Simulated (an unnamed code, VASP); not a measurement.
# LuTl2: results and run times by method

The system is a crystal of composition LuTl2. A relaxation of cell and atoms at the r²SCAN level (3 atoms, 4×4×5 k mesh) took 24 min in VASP, with 1 MPI rank on an Intel Xeon.

Starting cell: 3 atoms, space group P6/mmm, edges of 4.983, 4.983 and 3.569 Å, angles of 90°, 90° and 120°, 25.58 Å³ per atom. Relaxation of cell and atoms, computed with VASP 6.6.1. Settings: plane waves to 660 eV with PAW (Lu, Tl_d); a 4×4×5 k mesh; no spin polarisation. r²SCAN took 24 min with 1 MPI rank on an Intel Xeon. Result: relaxed volume 26.45 Å³/atom, no gap.

The time of r²SCAN includes a first relaxation with PBE, which took 5.1 min.

Starting cell: 3 atoms, space group P6/mmm, edges of 5.445, 5.445 and 3.255 Å, angles of 90°, 90° and 120°, 27.86 Å³ per atom. Relaxation of cell and atoms, computed with the unnamed code. Settings: plane waves to 420 eV with PAW; a 6×6×6 k mesh; no spin polarisation; PBE. Result: relaxed volume 27.29 Å³/atom, no gap.

Each step of the r²SCAN run was launched with `mpirun -np 1 vasp_std > vasp.out`.

Each time is the wall time of a single run on a host shared with other jobs, which makes it rough. The unnamed code was a development build of December 2026. Results belong to these settings; their convergence is not shown here.
